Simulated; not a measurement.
# The cost of calculations on BH2OClF

BH2OClF has 6 atoms, and is taken here as neutral and with spin multiplicity 2. A geometry optimisation at the PBE0-D4/def2-SVP level (70 basis functions) took 69 s, on 2 threads of an Arm Neoverse V1. Every run below took under five minutes.

Neighbour distances at the start: B–Cl 1.73 Å, O–F 1.33 Å, O–H 0.97 Å, B–H 1.21 Å. No bond of normal length joins BHCl and HOF, which come within 2.52 Å. Geometry optimisation, computed with an electronic-structure code. Settings: def2-SVP (70 functions); unrestricted. PBE0-D4 took 69 s on 2 threads of an Arm Neoverse V1. Result: energy −660.46912 hartree, dipole 1.76 D.

Neighbour distances at the start: B–Cl 1.74 Å, O–F 1.36 Å, O–H 0.99 Å, B–H 1.21 Å. No bond of normal length joins BHCl and HOF, which come within 2.51 Å. Geometry optimisation, run with an electronic-structure code. Settings: 6-31G* (68 functions); unrestricted. PBE-D4 took 25 s on 2 threads of an Intel Xeon 6975P-C (Granite Rapids). Result: energy −660.94881 hartree, dipole 2.12 D.

The PBE0-D4/def2-SVP run was launched with `dft run input.yaml --threads 2 --pin off --max-ram 3072MiB --backend cpu --events-out ev --progress --plain --runs-dir out`.

Times are wall-clock times, each measured once on a shared host, where other jobs can slow it. The program was a development build of December 2026, and later builds may differ in speed. Unless noted, its times include a search for a lower state from other starts. The results hold for the settings shown, and need not be converged.
